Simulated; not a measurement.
# The cost of calculations on Ge2S4

Ge2S4 has 6 atoms, and is taken here as neutral and with spin multiplicity 1. A run at the CCSD(T)/def2-SVP level (136 basis functions) finished in 15 s, on 4 threads of an Arm Neoverse V2, building on an earlier run. Every run below took under a minute.

Neighbour distances: Ge–S 2.23 to 2.52 Å, S–S 2.09 to 2.13 Å. Single points, computed with an electronic-structure code. Settings: no search from other starts. Hardware for each run: 4 threads of an Arm Neoverse V2.

| Method | Basis | Energy (hartree) | Correlation energy (hartree) | HOMO–LUMO gap (eV) | Wall time | Notes |
| --- | --- | --- | --- | --- | --- | --- |
| BLYP-D4 | def2-TZVP (244 functions) | −5747.13026 | – | 2.19 | 2.9 s | started from an earlier run |
| PBE-D4 | def2-TZVP (244 functions) | −5745.69624 | – | 2.21 | 3.0 s | started from an earlier run |
| r²SCAN-D4 | def2-TZVP (244 functions) | −5746.84353 | – | 2.46 | 7.5 s | started from an earlier run |
| HF | 6-31G (106 functions) | −5740.05062 | – | 8.82 | 1.1 s |  |
| B3LYP-D4 | 6-31G (106 functions) | −5746.18337 | – | 3.45 | 1.9 s |  |
| BHLYP-D4 | def2-TZVP (244 functions) | −5746.92100 | – | 5.56 | 7.5 s | started from an earlier run |
| PBE0-D4 | def2-TZVP (244 functions) | −5745.90082 | – | 3.88 | 8.5 s | started from an earlier run |
| B2PLYP | def2-TZVP (244 functions) | −5745.71729 | – | – | 9.5 s | 38 frozen orbitals; started from an earlier run |
| MP2 | def2-TZVP (244 functions) | −5742.14444 | −1.14077 | – | 6.5 s | 38 frozen orbitals; started from an earlier run |
| RPA@PBE | def2-TZVP (244 functions) | −5742.69205 | −1.80865 | – | 6.5 s | 38 frozen orbitals; started from an earlier run |
| CCSD(T) | def2-SVP (136 functions) | −5740.91133 | −1.00012 | – | 15 s | 38 frozen orbitals; started from an earlier run |

With matching settings and hardware, B3LYP-D4/6-31G took about 1.9 times as long as HF/6-31G. No ratio to HF/6-31G is drawn for the other higher levels, since the runs differ in settings.

The CCSD(T)/def2-SVP run was launched with `dft run in.yaml --threads 4 --pin off --events-out ev --progress --plain --max-ram 4787MiB`.

Each time is the wall time of a single run on a shared host, where other jobs can slow it. The program was a development build of December 2026, and later builds may differ in speed. Results belong to these settings; their convergence is not shown here.
